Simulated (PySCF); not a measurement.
GeH2SClF: results and run times by method

GeH2SClF (SMILES [F][GeH]([SH])[Cl]) has 6 atoms, and is taken here as neutral and with spin multiplicity 1. A run at the PBE0/def2-SVPD level (131 basis functions) took 1.7 min in PySCF, on 1 thread of an Intel Xeon at 2.5 GHz (Skylake/Cascade Lake). Every run below took under five minutes.

Neighbour distances include: Ge–Cl 2.13 Å, Ge–S 2.19 Å, Ge–F 1.73 Å, Ge–H 1.53 Å. Single points with forces, run with PySCF 2.14.0. Each run used 1 thread of an Intel Xeon at 2.5 GHz (Skylake/Cascade Lake).

Method  Basis                      Energy (hartree)  HOMO–LUMO gap (eV)  Dipole (D)  Wall time  Notes
TPSS    cc-pVDZ (87 functions)     −3036.54437       5.28                1.22        86 s
HF      def2-SVP (92 functions)    −3032.49387       14.56               1.57        18 s
B3LYP   6-31G* (92 functions)      −3036.29610       6.67                1.22        76 s       Cartesian functions
PBE0    def2-SVP (92 functions)    −3035.28816       7.47                1.30        53 s
PBE0    def2-SVPD (131 functions)  −3035.31171       7.12                1.52        1.7 min

With matching settings and hardware, PBE0/def2-SVP took about 3.0 times as long as HF/def2-SVP. No ratio to HF/def2-SVP is drawn for B3LYP/6-31G* or PBE0/def2-SVPD, since the runs differ in settings.

The PBE0/def2-SVPD run was launched with:
    OMP_NUM_THREADS=1 python calc.py

Times are wall-clock times, each measured once on a shared host, where other jobs can slow it. Results belong to these settings; their convergence is not shown here.
